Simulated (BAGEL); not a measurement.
# Timings for C2H2N2S: HF, B3LYP and more

C2H2N2S (SMILES c1csnn1) has 7 atoms, and is taken here as neutral and with spin multiplicity 1. A run at the B3LYP/def2-SVP level (84 basis functions) took 10 s in BAGEL, on 1 thread of an Intel Xeon 6975P-C (Granite Rapids). Every run below took under a minute.

Neighbour distances include: N–S 1.66 Å, C–S 1.71 Å, N–N 1.25 Å, C–N 1.34 Å. Single points, run with BAGEL 1.2.2. Settings: density fitting with qzvpp-jkfit.

| Method | Basis | Energy (hartree) | HOMO–LUMO gap (eV) | Dipole (D) | Wall time | Hardware | Notes |
| --- | --- | --- | --- | --- | --- | --- | --- |
| HF | x2c-QZVPall (358 functions) | −584.53262 | 12.33 | 3.67 | 31 s | 1 thread, Intel Xeon at 2.5 GHz (Skylake/Cascade Lake) | DKH2 |
| B3LYP | def2-SVP (84 functions) | −584.80330 | 5.35 | 3.48 | 10 s | 1 thread, Intel Xeon 6975P-C (Granite Rapids) |  |
| PBE0 | def2-SVP (84 functions) | −584.44107 | 5.83 | 3.54 | 11 s | 1 thread, Intel Xeon 6975P-C (Granite Rapids) |  |

No ratio to HF/x2c-QZVPall is drawn for B3LYP/def2-SVP or PBE0/def2-SVP, since the runs differ in hardware and settings.

The B3LYP/def2-SVP run was launched with `BAGEL_NUM_THREADS=1 BAGEL input.json > input.out`.

Times are wall-clock times, each measured once on a host shared with other jobs, which makes it rough. Results belong to these settings; their convergence is not shown here.
